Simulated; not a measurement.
# InH2OF: results and run times by method

InH2OF has 5 atoms, and is taken here with a charge of +1 and with spin multiplicity 2. A run at the MP2/def2-TZVPP level (140 basis functions) took 15 s, on 1 thread of an Arm Neoverse V2.

Neighbour distances: In–F 1.91 Å, In–O 2.34 Å, In–H 1.67 Å, O–H 0.99 Å. Single points, run with an electronic-structure code. Settings: def2-TZVPP (140 functions); unrestricted; core potential. Each run used 1 thread of an Arm Neoverse V2.

| Method | Energy (hartree) | Correlation energy (hartree) | Wall time | Notes |
| --- | --- | --- | --- | --- |
| PBE | −365.96884 | – | 7.8 s |  |
| r²SCAN | −366.13767 | – | 22 s |  |
| HF | −364.47196 | – | 13 s |  |
| B3LYP | −366.20966 | – | 13 s |  |
| ωB97M-V | −366.03844 | – | 41 s |  |
| MP2 | −365.18418 | −0.71221 | 15 s | 6 frozen orbitals |

No ratio to PBE is drawn for the higher levels, because of searches for a lower state.

The MP2 run was launched with `dft run run.yaml --threads 1 --pin off --max-ram 3480MiB --events-out events.jsonl --progress --plain --runs-dir runs`.

Times are wall-clock times, each measured once on a shared host, where other jobs can slow it. The program was a development build of December 2026, and later builds may differ in speed. Unless noted, its times include a search for a lower state from other starts. Results belong to these settings; their convergence is not shown here.
